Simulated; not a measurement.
# What HF and r²SCAN cost for CH4AlClGa

CH4AlClGa (SMILES [AlH2][CH2][Ga][Cl]) has 8 atoms, and is taken here as neutral and with spin multiplicity 2. A run at the r²SCAN-D4/def2-SVP level (102 basis functions) took 1.2 s, on 2 threads of an AMD EPYC 9R45 (Zen 5).

Neighbour distances include: Ga–Cl 2.16 Å, Ga–C 2.28 Å, Al–C 1.97 Å, Al–H 1.55 Å. Single points, run with an electronic-structure code. Settings: unrestricted. Each one ran with 2 threads of an AMD EPYC 9R45 (Zen 5).
- r²SCAN-D4 (def2-SVP, 102 functions; no search from other starts): 1.2 s; energy −2667.41186 hartree
- HF (STO-3G, 45 functions): 2.4 s; energy −2634.33402 hartree

No cost ratio is given, since the runs differ in settings. ⟨S²⟩ of the unrestricted determinant reaches 1.12, against 0.75 for a pure spin state.

The r²SCAN-D4/def2-SVP run was launched with `dft run input.yaml --threads 2 --pin off --max-ram 4350MiB --events-out events.jsonl --progress --plain --runs-dir runs`.

Each time is the wall time of a single run on a shared host, where other jobs can slow it. The program was a development build of December 2026, and later builds may differ in speed. Unless noted, its times include a search for a lower state from other starts. Results belong to these settings; their convergence is not shown here.
